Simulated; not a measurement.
# How long does CCSD(T) take for C2H5BOS?

C2H5BOS has 10 atoms, and is taken here as neutral and with spin multiplicity 1. A run at the CCSD(T)/def2-TZVPP level (236 basis functions) finished in 1.7 min, on 4 threads of an Arm Neoverse V1. Every run below took under five minutes.

Neighbour distances include: C–S 1.84 Å, B–S 1.99 Å, C–O 1.22 Å, B–C 1.56 to 1.60 Å. Single points, computed with an electronic-structure code. Each one ran with 4 threads of an Arm Neoverse V1.

| Method | Basis | Energy (hartree) | Correlation energy (hartree) | HOMO–LUMO gap (eV) | Dipole (D) | Wall time | Notes |
| --- | --- | --- | --- | --- | --- | --- | --- |
| PBE-D4 | def2-TZVPP (236 functions) | −577.16357 | – | 3.26 | 1.75 | 2.3 s | also forces |
| r²SCAN-D4 | def2-TZVPP (236 functions) | −577.42254 | – | 3.73 | 1.81 | 4.5 s | also forces |
| PBE0-D4 | def2-TZVPP (236 functions) | −577.20496 | – | 5.84 | – | 2.6 s |  |
| ωB97M-V | def2-TZVPP (236 functions) | −577.45306 | – | 10.37 | 1.82 | 10 s | also forces |
| ωB97X-V | def2-TZVPP (236 functions) | −577.43321 | – | 10.58 | – | 7.0 s |  |
| B2PLYP | def2-TZVPP (236 functions) | −577.27292 | – | – | – | 4.9 s | 9 frozen orbitals |
| MP2 | def2-QZVPP (448 functions) | −576.70546 | −0.91277 | – | – | 19 s | 9 frozen orbitals |
| CCSD(T) | def2-TZVPP (236 functions) | −576.70351 | −0.92999 | – | – | 1.7 min | 9 frozen orbitals |

On like hardware and at like settings, r²SCAN-D4/def2-TZVPP took about 1.9 times as long as PBE-D4/def2-TZVPP, and ωB97M-V/def2-TZVPP about 4.3 times. No ratio to PBE-D4/def2-TZVPP is drawn for the other higher levels, since the runs differ in settings.

The CCSD(T)/def2-TZVPP run was launched with `dft run in.yaml --threads 4 --pin off --events-out ev --progress --plain --max-ram 10444MiB`.

Each time is the wall time of a single run on a shared host, where other jobs can slow it. The program was a development build of December 2026, and later builds may differ in speed. Unless noted, its times include a search for a lower state from other starts. Results belong to these settings; their convergence is not shown here.
